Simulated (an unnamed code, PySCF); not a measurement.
# C3H6O4S: results and run times by method

C3H6O4S (SMILES CC1COS(=O)(=O)O1) has 14 atoms, and is taken here as neutral and with spin multiplicity 1. A run at the CCSD(T)/def2-SVP level (146 basis functions) finished in 40 s in the unnamed code, on 4 threads of an Arm Neoverse V1.

Neighbour distances: S–O 1.41 to 1.61 Å, C–O 1.41 to 1.42 Å, C–C 1.52 to 1.56 Å, C–H 1.09 to 1.10 Å. NMR calculations, computed with PySCF 2.14.0 (with in-house routines). Settings: pcSseg-1 (173 functions); density fitting. Each one ran with 1 thread of an Arm Neoverse V2.

| Method | Mean C shielding (ppm) | Mean H shielding (ppm) | HOMO–LUMO gap (eV) | Notes |
| --- | --- | --- | --- | --- |
| BLYP | 119.9 | 28.80 | 7.08 |  |
| PBE0 | 131.8 | 28.62 | 9.96 | continuum solvent, benzene |

Another geometry was used too. Neighbour distances: S–O 1.44 to 1.65 Å, C–O 1.43 to 1.44 Å, C–C 1.51 to 1.53 Å, C–H 1.10 Å. Single points, computed with the unnamed code. Hardware for each run: 4 threads of an Arm Neoverse V1.

| Method | Basis | Energy (hartree) | Correlation energy (hartree) | Wall time | Notes |
| --- | --- | --- | --- | --- | --- |
| MP2 | def2-TZVPP (343 functions) | −815.85763 | −1.63770 | 9.9 s | 12 frozen orbitals |
| CCSD(T) | def2-SVP (146 functions) | −814.88470 | −1.37736 | 40 s | 12 frozen orbitals |

No cost ratio is given, since the runs differ in settings.

Neighbour distances: S–O 1.41 to 1.61 Å, C–O 1.41 to 1.42 Å, C–C 1.52 to 1.56 Å, C–H 1.09 to 1.10 Å. Single point, run with the unnamed code. Settings: def2-SVP (146 functions); no search from other starts. r²SCAN-D4 took 2.2 s on 4 threads of an Arm Neoverse V1. Result: energy −816.25174 hartree.

The CCSD(T)/def2-SVP run was launched with `dft run input.yaml --threads 4 --pin off --max-ram 7830MiB --events-out events.jsonl --progress --plain --runs-dir runs`.

Each time is the wall time of a single run on a shared host, where other jobs can slow it. The times of the unnamed code are those of a development build of December 2026. Unless noted, its times include a search for a lower state from other starts. The results hold for the settings shown, and need not be converged.
